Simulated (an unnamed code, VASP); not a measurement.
# TlAl2As3: results and run times by method

The system is a crystal of composition TlAl2As3. A relaxation of cell and atoms at the r²SCAN+rVV10 level (6 atoms, 8×8×8 k mesh) needed 3.0 min in the unnamed code, on 2 threads of an AMD EPYC 7R13 (Zen 3).

Starting cell: 6 atoms, space group Imm2, edges of 7.150 Å, angles of 146.4°, 60.1° and 131.7°, 24.93 Å³ per atom. Relaxation of cell and atoms, run with the unnamed code. Further output: fields on a grid. Settings: plane waves to 500 eV with PAW; an 8×8×8 k mesh; no spin polarisation. r²SCAN+rVV10 took 3.0 min on 2 threads of an AMD EPYC 7R13 (Zen 3). Result: relaxed volume 24.82 Å³/atom, gap 0.95 eV.

The cell is the same as at the start above. Single point with forces and stress, run with VASP 6.6.1. Settings: plane waves to 500 eV with PAW (Al, As, Tl_d); a 6×6×6 k mesh; no spin polarisation; PBEsol with 1 MPI rank on an Intel Xeon. Result: gap 0.45 eV, pressure 0.2 GPa, largest force 0.009 eV/Å.

The r²SCAN+rVV10 run was launched with `dft run input.yaml --threads 2 --pin off --max-ram 20275MiB --backend cpu --events-out ev --progress --plain --runs-dir out`.

Each time is the wall time of a single run on a host shared with other jobs, which makes it rough. The unnamed code was a development build of December 2026, and later builds may differ in speed. Gaps are read on the k mesh, which can miss the band edges. The results hold for the settings shown, and need not be converged.
